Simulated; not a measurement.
# The cost of calculations on CH5SSn

CH5SSn (SMILES C[S][SnH2-]) has 8 atoms, and is taken here with a charge of −1 and with spin multiplicity 1. A run at the r²SCAN-D4/def2-SVPD level (119 basis functions) needed 2.2 s, on 2 threads of an Arm Neoverse V1.

Neighbour distances: Sn–S 2.57 Å, C–S 1.81 Å, Sn–H 1.82 to 1.85 Å, C–H 1.09 Å. Single points, computed with an electronic-structure code. Hardware for each run: 2 threads of an Arm Neoverse V1.
- r²SCAN-D4 (def2-SVPD, 119 functions; no search from other starts; core potential): 2.2 s; energy −653.53135 hartree
- HF (STO-3G, 46 functions): 0.30 s; energy −6396.64082 hartree

No ratio is drawn from the two times, since the runs differ in settings.

The r²SCAN-D4/def2-SVPD run was launched with `dft run input.yaml --threads 2 --pin off --max-ram 4350MiB --events-out events.jsonl --progress --plain --runs-dir runs`.

Times are wall-clock times, each measured once on a shared host, where other jobs can slow it. The program was a development build of December 2026, and later builds may differ in speed. Unless noted, its times include a search for a lower state from other starts. Results belong to these settings; their convergence is not shown here.
